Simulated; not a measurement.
# How long does CCSD(T) take for Si2H2Cl2F2?

Si2H2Cl2F2 (SMILES F[SiH2][Si](F)(Cl)Cl) has 8 atoms, and is taken here as neutral and with spin multiplicity 1. A run at the CCSD(T)/def2-TZVPP level (258 basis functions) needed 3.0 min, on 4 threads of an AMD EPYC 7B13 (Zen 3). Every run below took under five minutes.

Neighbour distances: Si–Cl 2.03 Å, Si–Si 2.34 Å, Si–F 1.59 to 1.60 Å, Si–H 1.48 Å. Single points, computed with an electronic-structure code. Each one ran with 4 threads of an AMD EPYC 7B13 (Zen 3).

| Method | Basis | Energy (hartree) | Correlation energy (hartree) | HOMO–LUMO gap (eV) | Dipole (D) | Wall time | Notes |
| --- | --- | --- | --- | --- | --- | --- | --- |
| LDA | def2-TZVPP (258 functions) | −1694.08931 | – | 5.14 | – | 1.4 s |  |
| revPBE-D4 | def2-TZVPP (258 functions) | −1700.30395 | – | 5.37 | – | 2.1 s |  |
| B97M-V | def2-TZVPP (258 functions) | −1700.19228 | – | 5.83 | – | 7.5 s |  |
| r²SCAN-D4 | def2-TZVPP (258 functions) | −1700.46063 | – | 5.89 | 1.21 | 4.4 s | also forces |
| HSE06-D4 | def2-TZVPP (258 functions) | −1699.88410 | – | 6.65 | – | 3.8 s |  |
| LC-ωPBE | def2-TZVPP (258 functions) | −1700.10533 | – | 12.23 | – | 2.8 s |  |
| PBE0-D4 | def2-TZVPP (258 functions) | −1699.92081 | – | 7.42 | – | 3.6 s |  |
| B2PLYP | def2-TZVPP (258 functions) | −1700.04812 | – | – | – | 5.5 s | 22 frozen orbitals |
| MP2 | def2-QZVPP (454 functions) | −1698.55440 | −1.21081 | – | – | 17 s | 22 frozen orbitals |
| RPA@PBE | def2-TZVPP (258 functions) | −1698.97060 | −1.76526 | – | – | 4.4 s | 22 frozen orbitals |
| CCSD(T) | def2-TZVPP (258 functions) | −1698.48415 | −1.19412 | – | – | 3.0 min | 22 frozen orbitals |

On like hardware and at like settings, B2PLYP/def2-TZVPP took about 3.9 times as long as LDA/def2-TZVPP, RPA@PBE/def2-TZVPP about 3.1 times and CCSD(T)/def2-TZVPP about 130 times. No ratio to LDA/def2-TZVPP is drawn for r²SCAN-D4/def2-TZVPP or MP2/def2-QZVPP, since the runs differ in settings.

The CCSD(T)/def2-TZVPP run was launched with `dft run in.yaml --threads 4 --pin off --events-out ev --progress --plain --max-ram 10444MiB`.

Each time is the wall time of a single run on a shared host, where other jobs can slow it. The program was a development build of December 2026, and later builds may differ in speed. Unless noted, its times include a search for a lower state from other starts. Results belong to these settings; their convergence is not shown here.
